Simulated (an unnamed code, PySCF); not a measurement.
# Timings for C4H2F4O: r²SCAN, CCSD(T) and more

C4H2F4O (SMILES FC1=CC(F)(F)OC1F) has 11 atoms, and is taken here as neutral and with spin multiplicity 1. A run at the CCSD(T)/def2-SVP level (136 basis functions) took 38 s in the unnamed code, on 4 threads of an Arm Neoverse V1.

Neighbour distances: C–F 1.31 to 1.36 Å, C–O 1.38 to 1.39 Å, C–C 1.33 to 1.51 Å, C–H 1.09 to 1.10 Å. Single points, computed with the unnamed code. Each one ran with 4 threads of an Arm Neoverse V1.
- MP2 (def2-TZVPP, 307 functions; 9 frozen orbitals): 7.5 s; energy −627.32937 hartree, correlation energy −1.83018 hartree
- CCSD(T) (def2-SVP, 136 functions; 9 frozen orbitals): 38 s; energy −626.21711 hartree, correlation energy −1.48495 hartree

No ratio is drawn from the two times, since the runs differ in settings.

Another geometry was used too. Neighbour distances: C–F 1.32 to 1.37 Å, C–O 1.38 to 1.39 Å, C–C 1.32 to 1.52 Å, C–H 1.07 to 1.10 Å. NMR calculation, computed with PySCF 2.14.0 (with in-house routines). Settings: def2-SVPD (211 functions); density fitting; WP04. Result: mean C shielding 58.8 ppm, mean H shielding 26.20 ppm, HOMO–LUMO gap 6.59 eV.

Neighbour distances: C–F 1.32 to 1.37 Å, C–O 1.38 to 1.39 Å, C–C 1.32 to 1.52 Å, C–H 1.07 to 1.10 Å. Single point, run with the unnamed code. Settings: def2-SVP (136 functions); no search from other starts. r²SCAN-D4 took 1.9 s on 4 threads of an Arm Neoverse V1. Result: energy −627.43036 hartree.

The CCSD(T)/def2-SVP run was launched with `dft run input.yaml --threads 4 --pin off --max-ram 7830MiB --events-out events.jsonl --progress --plain --runs-dir runs`.

Each time is the wall time of a single run on a host shared with other jobs, which makes it rough. The unnamed code was a development build of December 2026, and later builds may differ in speed. Unless noted, its times include a search for a lower state from other starts. The results hold for the settings shown, and need not be converged.
